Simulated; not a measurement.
# Cu27H2O at 3 levels of theory: results, times and hardware

The system is a slab of composition Cu27H2O. A run at the r²SCAN+rVV10 level (30 atoms, 4×4×1 k mesh) needed 92 s, on 8 threads of an AMD EPYC 9R45 (Zen 5). Every run below took under five minutes.

Cell: 30 atoms, edges of 7.658, 7.658 and 20.668 Å, angles of 90°, 90° and 60°. Single points with forces, computed with an electronic-structure code. Settings: a 4×4×1 k mesh; no spin polarisation. Each run used 8 threads of an AMD EPYC 9R45 (Zen 5).

| Method | Basis | Gap (eV) | Largest force (eV/Å) | Wall time |
| --- | --- | --- | --- | --- |
| PBEsol | PAW, 420 eV | none | 0.327 | 25 s |
| revPBE-D3(BJ) | PAW, 420 eV | none | 0.261 | 27 s |
| r²SCAN+rVV10 | PAW, 500 eV | none | 0.497 | 92 s |

No ratio to PBEsol is drawn for r²SCAN+rVV10, since the runs differ in settings.

The r²SCAN+rVV10 run was launched with `dft run input.yaml --threads 8 --pin off --max-ram 15360MiB --backend cpu --events-out ev --progress --plain --runs-dir out`.

Times are wall-clock times, each measured once on a shared host, where other jobs can slow it. The program was a development build of December 2026, and later builds may differ in speed. The results hold for the settings shown, and need not be converged.
